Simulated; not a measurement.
The cost of calculations on Ga4BAs3

The system is a crystal of composition Ga4BAs3. A run at the r²SCAN level (8 atoms, 6×6×6 k mesh) took 32 s, on 1 thread of an Intel Xeon 6975P-C (Granite Rapids). Every run below took under a minute.

Cell: 8 atoms, space group R3m, edges of 5.524 Å, angles of 86.7°, 20.97 Å³ per atom. Single points with forces and stress, computed with an electronic-structure code. Settings: a 6×6×6 k mesh; no spin polarisation. Hardware for each run: 1 thread of an Intel Xeon 6975P-C (Granite Rapids).

Method  Basis        Gap (eV)  Pressure (GPa)  Largest force (eV/Å)  Wall time
PBE     PAW, 420 eV  none      0.0             0.010                 15 s
r²SCAN  PAW, 500 eV  none      −2.5            0.168                 32 s

No ratio is drawn from the two times, since the runs differ in settings.

The r²SCAN run was launched with:
    dft run input.yaml --threads 1 --pin off --max-ram 2560MiB --backend cpu --events-out ev --progress --plain --runs-dir out

Times are wall-clock times, each measured once on a shared host, where other jobs can slow it. The program was a development build of December 2026, and later builds may differ in speed. The results hold for the settings shown, and need not be converged.
